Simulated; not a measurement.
# The cost of calculations on CH8BNSi

CH8BNSi has 12 atoms, and is taken here as neutral and with spin multiplicity 1. A run at the CCSD(T)/def2-SVP level (100 basis functions) took 7.0 s, on 2 threads of an Arm Neoverse V1. Every run below took under a minute.

Neighbour distances include: B–Si 2.06 Å, C–N 1.32 Å, B–C 1.51 Å, Si–H 1.49 Å. Single points, run with an electronic-structure code. Each run used 2 threads of an Arm Neoverse V1.

| Method | Basis | Energy (hartree) | Correlation energy (hartree) | HOMO–LUMO gap (eV) | Dipole (D) | Wall time | Notes |
| --- | --- | --- | --- | --- | --- | --- | --- |
| BLYP-D4 | def2-TZVPP (247 functions) | −411.99305 | – | 3.79 | – | 4.3 s |  |
| revPBE-D4 | def2-TZVPP (247 functions) | −411.97254 | – | 3.83 | – | 3.9 s |  |
| B97M-V | def2-TZVPP (247 functions) | −411.97071 | – | 4.26 | – | 18 s |  |
| r²SCAN-D4 | def2-TZVPP (247 functions) | −411.94120 | – | 4.18 | 4.69 | 9.0 s | also forces |
| CAM-B3LYP-D4 | def2-TZVPP (247 functions) | −411.98172 | – | 7.98 | – | 6.5 s |  |
| HSE06-D4 | def2-TZVPP (247 functions) | −411.75667 | – | 4.94 | – | 5.5 s |  |
| PBE0-D4 | def2-TZVPP (247 functions) | −411.77151 | – | 5.70 | – | 5.5 s |  |
| B2PLYP | def2-TZVPP (247 functions) | −411.80154 | – | – | – | 10 s | 8 frozen orbitals |
| MP2 | def2-TZVPP (247 functions) | −411.23976 | −0.63357 | – | – | 6.0 s | 8 frozen orbitals |
| RPA@PBE | def2-TZVPP (247 functions) | −411.67539 | −1.11961 | – | – | 9.5 s | 8 frozen orbitals |
| CCSD(T) | def2-SVP (100 functions) | −410.95923 | −0.59246 | – | – | 7.0 s | 8 frozen orbitals |

With matching settings and hardware, B2PLYP/def2-TZVPP took about 2.3 times as long as BLYP-D4/def2-TZVPP, MP2/def2-TZVPP about 1.4 times and RPA@PBE/def2-TZVPP about 2.2 times. No ratio to BLYP-D4/def2-TZVPP is drawn for r²SCAN-D4/def2-TZVPP or CCSD(T)/def2-SVP, since the runs differ in settings.

The CCSD(T)/def2-SVP run was launched with `dft run in.yaml --threads 2 --pin off --events-out ev --progress --plain --max-ram 4352MiB`.

Times are wall-clock times, each measured once on a shared host, where other jobs can slow it. The program was a development build of December 2026, and later builds may differ in speed. Unless noted, its times include a search for a lower state from other starts. Results belong to these settings; their convergence is not shown here.
